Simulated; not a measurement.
# CH4F2OSeTi: results and run times by method

CH4F2OSeTi (SMILES C[Se][Ti]([OH])([F])[F]) has 10 atoms, and is taken here as neutral and with spin multiplicity 1. A run at the CCSD(T)/def2-TZVPP level (292 basis functions) needed 13 s, on one NVIDIA H100 GPU and 2 threads of an AMD EPYC 7R13 (Zen 3).

Neighbour distances include: Ti–Se 2.40 Å, C–Se 1.97 Å, Ti–F 1.76 Å, Ti–O 1.76 Å. Single points, run with an electronic-structure code. Each one ran with one NVIDIA H100 GPU and 2 threads of an AMD EPYC 7R13 (Zen 3).

| Method | Basis | Energy (hartree) | Correlation energy (hartree) | HOMO–LUMO gap (eV) | Dipole (D) | Wall time | Notes |
| --- | --- | --- | --- | --- | --- | --- | --- |
| PBE-D4 | def2-TZVPP (292 functions) | −3565.96535 | – | 2.63 | 1.27 | 3.2 s | also forces |
| r²SCAN-D4 | def2-TZVPP (292 functions) | −3566.67695 | – | 2.94 | 1.25 | 4.9 s | also forces |
| PBE0-D4 | def2-TZVPP (292 functions) | −3566.03800 | – | 4.68 | – | 4.7 s |  |
| ωB97M-V | def2-TZVPP (292 functions) | −3566.54303 | – | 8.95 | 1.33 | 10 s | also forces |
| ωB97X-V | def2-TZVPP (292 functions) | −3566.37993 | – | 9.07 | – | 7.5 s |  |
| B2PLYP | def2-TZVPP (292 functions) | −3566.11298 | – | – | – | 3.6 s | 18 frozen orbitals |
| MP2 | def2-QZVPP (530 functions) | −3564.68001 | −2.04874 | – | – | 6.0 s | 18 frozen orbitals |
| CCSD(T) | def2-TZVPP (292 functions) | −3564.26586 | −1.71148 | – | – | 13 s | 18 frozen orbitals |

No ratio to PBE-D4/def2-TZVPP is drawn for the higher levels, because of different settings or a GPU on a shared host.

The CCSD(T)/def2-TZVPP run was launched with `dft run in.yaml --threads 2 --pin off --events-out ev --progress --plain --max-ram 22528MiB --backend cuda --devices 0, --max-vram 18GiB`.

Times are wall-clock times, each measured once on a shared host, where other jobs can slow it. Other jobs may have used the GPU too. The program was a development build of December 2026, and later builds may differ in speed. Unless noted, its times include a search for a lower state from other starts. Results belong to these settings; their convergence is not shown here.
